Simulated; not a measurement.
# The cost of calculations on C5H8S

C5H8S (SMILES C#CC(C)CS) has 14 atoms, and is taken here as neutral and with spin multiplicity 1. A run at the CCSD(T)/def2-SVP level (128 basis functions) needed 57 s, on 2 threads of an AMD EPYC (Zen 3).

Neighbour distances: C–S 1.83 Å, C–C 1.21 to 1.54 Å, S–H 1.35 Å, C–H 1.07 to 1.11 Å. Single points, computed with an electronic-structure code. Each one ran with 2 threads of an AMD EPYC (Zen 3).

| Method | Basis | Energy (hartree) | Correlation energy (hartree) | Wall time | Notes |
| --- | --- | --- | --- | --- | --- |
| MP2 | def2-TZVPP (309 functions) | −592.54881 | −1.00450 | 32 s | 10 frozen orbitals |
| CCSD(T) | def2-SVP (128 functions) | −592.10232 | −0.90955 | 57 s | 10 frozen orbitals |

No ratio is drawn from the two times, since the runs differ in settings.

Another geometry was used too. Neighbour distances: C–S 1.83 Å, C–C 1.20 to 1.53 Å, S–H 1.33 Å, C–H 1.05 to 1.10 Å. Single point, run with an electronic-structure code. Settings: def2-SVP (128 functions); no search from other starts. r²SCAN-D4 took 6.0 s on 2 threads of an AMD EPYC (Zen 3). Result: energy −593.04679 hartree, HOMO–LUMO gap 5.92 eV.

The CCSD(T)/def2-SVP run was launched with `dft run input.yaml --threads 2 --pin off --max-ram 5220MiB --events-out events.jsonl --progress --plain --runs-dir runs`.

Times are wall-clock times, each measured once on a shared host, where other jobs can slow it. The times of the program are those of a development build of December 2026. Unless noted, its times include a search for a lower state from other starts. The results hold for the settings shown, and need not be converged.
